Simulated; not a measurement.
# The cost of calculations on Sn3H8

Sn3H8 has 11 atoms, and is taken here as neutral and with spin multiplicity 1. A run at the CCSD(T)/def2-SVP level (118 basis functions) took 18 s, on 4 threads of an Arm Neoverse V2, building on an earlier run. Every run below took under a minute.

Neighbour distances: Sn–Sn 2.78 Å, Sn–H 1.71 to 1.72 Å. Single points, run with an electronic-structure code. Settings: no search from other starts; core potential; started from an earlier run. Each run used 4 threads of an Arm Neoverse V2.

| Method | Basis | Energy (hartree) | Correlation energy (hartree) | HOMO–LUMO gap (eV) | Wall time | Notes |
| --- | --- | --- | --- | --- | --- | --- |
| PBE-D4 | def2-TZVP (198 functions) | −647.65937 | – | 4.63 | 2.2 s |  |
| B97M-V | def2-TZVP (198 functions) | −647.69506 | – | 5.15 | 11 s |  |
| r²SCAN-D4 | def2-TZVP (198 functions) | −647.92181 | – | 5.13 | 4.1 s |  |
| HF | def2-TZVP (198 functions) | −644.68444 | – | 11.11 | 2.1 s |  |
| PBE0-D4 | def2-TZVP (198 functions) | −647.70133 | – | 6.33 | 3.5 s |  |
| r²SCAN0-D4 | def2-TZVP (198 functions) | −647.84200 | – | 6.62 | 6.0 s |  |
| ωB97X-V | def2-TZVP (198 functions) | −647.63142 | – | 10.15 | 9.5 s |  |
| MP2 | def2-TZVP (198 functions) | −645.66675 | −0.98229 | – | 3.4 s | 12 frozen orbitals |
| RPA@PBE | def2-TZVP (198 functions) | −646.09285 | −1.47333 | – | 7.0 s | 12 frozen orbitals |
| CCSD(T) | def2-SVP (118 functions) | −645.09170 | −0.43351 | – | 18 s | 12 frozen orbitals |

No ratio to PBE-D4/def2-TZVP is drawn for the higher levels, because of different settings or a start from an earlier run.

The CCSD(T)/def2-SVP run was launched with `dft run in.yaml --threads 4 --pin off --events-out ev --progress --plain --max-ram 3916MiB`.

Times are wall-clock times, each measured once on a shared host, where other jobs can slow it. The program was a development build of December 2026, and later builds may differ in speed. The results hold for the settings shown, and need not be converged.
